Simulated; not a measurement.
# GeH4S: results and run times by method

GeH4S has 6 atoms, and is taken here as neutral and with spin multiplicity 1. A run at the CCSD(T)/def2-TZVPP level (146 basis functions) needed 13 s, on 2 threads of an Arm Neoverse V2. Every run below took under a minute.

Neighbour distances: Ge–S 2.23 Å, Ge–H 1.59 Å, S–H 1.34 Å, H–H 0.75 Å. No bond of normal length joins GeH2S and H2, which come within 2.59 Å. The geometry need not be a minimum. Single points, run with an electronic-structure code. Each run used 2 threads of an Arm Neoverse V2.

| Method | Basis | Energy (hartree) | Correlation energy (hartree) | HOMO–LUMO gap (eV) | Wall time | Notes |
| --- | --- | --- | --- | --- | --- | --- |
| BLYP-D4 | def2-TZVPP (146 functions) | −2477.64783 | – | – | 1.0 s |  |
| PBE-D4 | def2-TZVPP (146 functions) | −2477.09555 | – | – | 0.95 s |  |
| B97M-V | def2-TZVPP (146 functions) | −2477.09228 | – | – | 5.5 s |  |
| r²SCAN-D4 | def2-TZVPP (146 functions) | −2477.54344 | – | – | 2.2 s |  |
| HF | STO-3G (31 functions) | −2447.16380 | – | – | 0.10 s |  |
| B3LYP-D4 | def2-TZVPP (146 functions) | −2477.66552 | – | – | 1.4 s |  |
| PBE0-D4 | def2-TZVPP (146 functions) | −2477.17970 | – | 4.77 | 1.4 s |  |
| ωB97M-V | def2-TZVPP (146 functions) | −2477.43094 | – | – | 4.8 s |  |
| B2PLYP | def2-TZVPP (146 functions) | −2477.08282 | – | – | 2.4 s | 14 frozen orbitals |
| MP2 | def2-QZVPP (279 functions) | −2475.98973 | −0.72818 | – | 7.0 s | 14 frozen orbitals |
| RPA@PBE | def2-TZVPP (146 functions) | −2475.92778 | −0.76342 | – | 1.9 s | 14 frozen orbitals |
| CCSD(T) | def2-TZVPP (146 functions) | −2475.70596 | −0.49838 | – | 13 s | 14 frozen orbitals |

At the same numerical settings on the same kind of machine, B2PLYP/def2-TZVPP took about 2.4 times as long as BLYP-D4/def2-TZVPP, RPA@PBE/def2-TZVPP about 1.9 times and CCSD(T)/def2-TZVPP about 13 times. No ratio to BLYP-D4/def2-TZVPP is drawn for MP2/def2-QZVPP, since the runs differ in settings.

The CCSD(T)/def2-TZVPP run was launched with `dft run in.yaml --threads 2 --pin off --events-out ev --progress --plain --max-ram 4352MiB`.

Each time is the wall time of a single run on a shared host, where other jobs can slow it. The program was a development build of December 2026, and later builds may differ in speed. Unless noted, its times include a search for a lower state from other starts. The results hold for the settings shown, and need not be converged.
